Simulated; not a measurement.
# Timings for GeSi52: PBE, HSE06 and more

The system is a supercell of composition GeSi52 with a charge of −1 per cell. A run at the HSE06 level (53 atoms, 1×1×1 shifted k mesh) needed 6.0 min, on 8 threads of an Arm Neoverse V2. Every run below took under ten minutes.

Cell: 53 atoms, edges of 11.603 Å, angles of 60°, 20.84 Å³ per atom. Single points with forces, run with an electronic-structure code. Settings: spin-polarised; total moment held. Hardware for each run: 8 threads of an Arm Neoverse V2.
- PBE (plane waves to 420 eV with PAW (an earlier set); 2×2×2 shifted mesh): 38 s; no gap, largest force 0.544 eV/Å, net moment 1.00 μB
- r²SCAN (plane waves to 500 eV with PAW (an earlier set); 1×1×1 shifted mesh): 31 s; gap 0.13 eV, largest force 0.228 eV/Å, net moment 1.00 μB
- HSE06 (plane waves to 420 eV with PAW (an earlier set); 1×1×1 shifted mesh): 6.0 min; largest force 0.354 eV/Å

No ratio to PBE is drawn for r²SCAN or HSE06, since the runs differ in settings. At one k point in this cell, the results of HSE06 may be off.

The HSE06 run was launched with `dft run input.yaml --threads 8 --pin off --max-ram 18841MiB --backend cpu --events-out ev --progress --plain --runs-dir out`.

Times are wall-clock times, each measured once on a host shared with other jobs, which makes it rough. The program was a development build of December 2026, and later builds may differ in speed. With spin, its times can include a search for a lower state. Gaps lie between the cell's highest filled and lowest empty level on the k mesh. Results belong to these settings; their convergence is not shown here.
